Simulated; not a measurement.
# ZrN: results and run times by method

The system is a crystal of composition ZrN. A run at the r²SCAN level (4 atoms, 10×10×8 k mesh) finished in 8.7 s, on 2 threads of an Intel Xeon Platinum 8488C (Sapphire Rapids).

Cell: 4 atoms, space group P4/nmm, edges of 3.899, 3.899 and 4.841 Å, angles of 90°, 18.40 Å³ per atom. Single points with forces, stress and populations, run with an electronic-structure code. Settings: a 10×10×8 k mesh; no spin polarisation. Hardware for each run: 2 threads of an Intel Xeon Platinum 8488C (Sapphire Rapids).

| Method | Basis | Gap (eV) | Pressure (GPa) | Largest force (eV/Å) | Wall time | Notes |
| --- | --- | --- | --- | --- | --- | --- |
| LDA | PAW, 420 eV | none | −6.6 | 0.652 | 3.6 s |  |
| PBEsol | PAW, 420 eV | none | −3.8 | 0.356 | 3.7 s |  |
| r²SCAN | PAW, 500 eV | none | −0.9 | 0.092 | 8.7 s | also fields on a grid |

No ratio to LDA is drawn for r²SCAN, since the runs differ in settings.

The r²SCAN run was launched with `dft run input.yaml --threads 2 --pin off --max-ram 2662MiB --backend cpu --events-out ev --progress --plain --runs-dir out`.

Each time is the wall time of a single run on a shared host, where other jobs can slow it. The program was a development build of December 2026, and later builds may differ in speed. Results belong to these settings; their convergence is not shown here.
